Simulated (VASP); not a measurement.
What revPBE and r²SCAN cost for BeP

The system is a crystal of composition BeP. A run at the r²SCAN level (2 atoms, 10×10×10 k mesh) finished in 2.0 min in VASP, with 1 MPI rank on an Intel Xeon Platinum 8175M (Skylake). Every run below took under five minutes.

Cell: 2 atoms, space group I4mm, edges of 3.247, 3.247 and 3.415 Å, angles of 61.6°, 61.6° and 90°, 13.32 Å³ per atom. Single points with forces, stress and fields on a grid, run with VASP 6.6.1. Settings: plane waves to 520 eV with PAW (Be, P); no spin polarisation. Hardware for each run: 1 MPI rank on an Intel Xeon Platinum 8175M (Skylake).

Method  k mesh    Gap (eV)  Pressure (GPa)  Largest force (eV/Å)  Wall time
revPBE  7×7×7     none      −2.7            0.177                 13 s
r²SCAN  10×10×10  none      −3.6            0.114                 2.0 min

No cost ratio is given, since the runs differ in settings.

The r²SCAN run was launched with:
    mpirun -np 1 vasp_std > vasp.out

Each time is the wall time of a single run on a shared host, where other jobs can slow it. The results hold for the settings shown, and need not be converged.
